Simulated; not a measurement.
# How long does r²SCAN take for C5H5BrF2?

C5H5BrF2 (SMILES FC1CC12C(F)C2Br) has 13 atoms, and is taken here as neutral and with spin multiplicity 1. A run at the r²SCAN-D4/def2-SVP level (155 basis functions) finished in 1.9 s, on 4 threads of an Arm Neoverse V2. Every run below took under ten seconds.

Neighbour distances: C–Br 1.93 Å, C–F 1.36 Å, C–C 1.48 to 1.51 Å, C–H 1.08 Å. Single points, computed with an electronic-structure code. Each one ran with 4 threads of an Arm Neoverse V2.

| Method | Basis | Energy (hartree) | Wall time | Notes |
| --- | --- | --- | --- | --- |
| r²SCAN-D4 | def2-SVP (155 functions) | −2966.47968 | 1.9 s | no search from other starts |
| HF | STO-3G (58 functions) | −2930.59335 | 0.22 s |  |

No ratio is drawn from the two times, since the runs differ in settings.

The r²SCAN-D4/def2-SVP run was launched with `dft run input.yaml --threads 4 --pin off --max-ram 7830MiB --events-out events.jsonl --progress --plain --runs-dir runs`.

Times are wall-clock times, each measured once on a host shared with other jobs, which makes it rough. The program was a development build of December 2026, and later builds may differ in speed. Unless noted, its times include a search for a lower state from other starts. The results hold for the settings shown, and need not be converged.
